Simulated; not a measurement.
# The cost of calculations on C2H3GaS2

C2H3GaS2 has 8 atoms, and is taken here as neutral and with spin multiplicity 1. A run at the r²SCAN-D4/def2-SVP level (111 basis functions) finished in 5.1 s, on 2 threads of an Intel Xeon at 2.5 GHz (Skylake/Cascade Lake). Every run below took under ten seconds.

Neighbour distances include: Ga–S 2.83 Å, Ga–C 2.17 Å, S–S 2.09 Å, C–S 1.76 Å. Single points, run with an electronic-structure code. Hardware for each run: 2 threads of an Intel Xeon at 2.5 GHz (Skylake/Cascade Lake).

| Method | Basis | Energy (hartree) | Wall time | Notes |
| --- | --- | --- | --- | --- |
| r²SCAN-D4 | def2-SVP (111 functions) | −2798.54844 | 5.1 s | no search from other starts |
| HF | STO-3G (49 functions) | −2763.66997 | 5.4 s |  |

No cost ratio is given, since the runs differ in settings.

The r²SCAN-D4/def2-SVP run was launched with `dft run input.yaml --threads 2 --pin off --max-ram 4350MiB --events-out events.jsonl --progress --plain --runs-dir runs`.

Times are wall-clock times, each measured once on a shared host, where other jobs can slow it. The program was a development build of December 2026, and later builds may differ in speed. Unless noted, its times include a search for a lower state from other starts. Results belong to these settings; their convergence is not shown here.
